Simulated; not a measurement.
# The cost of calculations on C2H6Mg

C2H6Mg has 9 atoms, and is taken here as neutral and with spin multiplicity 1. A run at the r²SCAN-D4/def2-SVP level (76 basis functions) needed 1.8 s, on 2 threads of an AMD EPYC (Zen 3). Every run below took under ten seconds.

Neighbour distances: Mg–C 2.28 Å, C–C 1.26 Å, Mg–H 1.59 to 2.08 Å, C–H 1.07 to 1.15 Å. No bond of normal length joins C2H4Mg, H and H, which come within 0.81 Å. Single points, computed with an electronic-structure code. Each one ran with 2 threads of an AMD EPYC (Zen 3).
- r²SCAN-D4 (def2-SVP, 76 functions; no search from other starts): 1.8 s; energy −279.44234 hartree
- HF (STO-3G, 25 functions): 0.30 s; energy −275.07995 hartree

No ratio is drawn from the two times, since the runs differ in settings.

The r²SCAN-D4/def2-SVP run was launched with `dft run input.yaml --threads 2 --pin off --max-ram 4350MiB --events-out events.jsonl --progress --plain --runs-dir runs`.

Times are wall-clock times, each measured once on a shared host, where other jobs can slow it. The program was a development build of December 2026, and later builds may differ in speed. Unless noted, its times include a search for a lower state from other starts. The results hold for the settings shown, and need not be converged.
